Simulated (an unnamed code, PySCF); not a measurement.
# How long does RPA@PBE take for Si6F6?

Si6F6 has 12 atoms, and is taken here as neutral and with spin multiplicity 1. A run at the RPA@PBE/def2-SVP level (192 basis functions) took 8.0 s in the unnamed code, on 4 threads of an Arm Neoverse V1, building on an earlier run.

Neighbour distances: Si–Si 2.38 to 2.42 Å, Si–F 1.63 Å. Single points, computed with the unnamed code. Settings: no search from other starts. Each one ran with 4 threads of an Arm Neoverse V1.

| Method | Basis | Energy (hartree) | Correlation energy (hartree) | HOMO–LUMO gap (eV) | Wall time | Notes |
| --- | --- | --- | --- | --- | --- | --- |
| PBE-D4 | def2-SVP (192 functions) | −2333.87366 | – | 1.38 | 3.9 s | started from an earlier run |
| r²SCAN-D4 | def2-TZVP (408 functions) | −2336.27924 | – | 1.47 | 22 s | started from an earlier run |
| HF | 6-31G (132 functions) | −2329.93292 | – | 9.12 | 1.4 s |  |
| B3LYP-D4 | 6-31G (132 functions) | −2335.96455 | – | 3.73 | 4.1 s |  |
| PBE0-D4 | def2-SVP (192 functions) | −2334.00314 | – | 3.05 | 6.5 s | started from an earlier run |
| B2PLYP | def2-TZVP (408 functions) | −2335.62589 | – | – | 41 s | 36 frozen orbitals; started from an earlier run |
| MP2 | def2-SVP (192 functions) | −2331.02564 | −1.63514 | – | 6.0 s | 36 frozen orbitals; started from an earlier run |
| RPA@PBE | def2-SVP (192 functions) | −2331.72566 | −2.48835 | – | 8.0 s | 36 frozen orbitals; started from an earlier run |

With matching settings and hardware, B3LYP-D4/6-31G took about 2.8 times as long as HF/6-31G. No ratio to HF/6-31G is drawn for the other higher levels, since the runs differ in settings.

Another geometry was used too. Neighbour distances: Si–Si 2.37 to 2.41 Å, Si–F 1.63 Å. NMR calculations, run with PySCF 2.14.0 (with in-house routines). Settings: pcSseg-1 (246 functions); density fitting. Each one ran with 2 threads of an Intel Xeon Platinum 8488C (Sapphire Rapids).

| Method | HOMO–LUMO gap (eV) | Notes |
| --- | --- | --- |
| KT2 | 1.63 |  |
| PBE0 | 3.36 | also field gradients, a triplet excitation and fields on a grid |

The RPA@PBE/def2-SVP run was launched with `dft run in.yaml --threads 4 --pin off --events-out ev --progress --plain --max-ram 6963MiB`.

Each time is the wall time of a single run on a shared host, where other jobs can slow it. The unnamed code was a development build of December 2026, and later builds may differ in speed. Results belong to these settings; their convergence is not shown here.
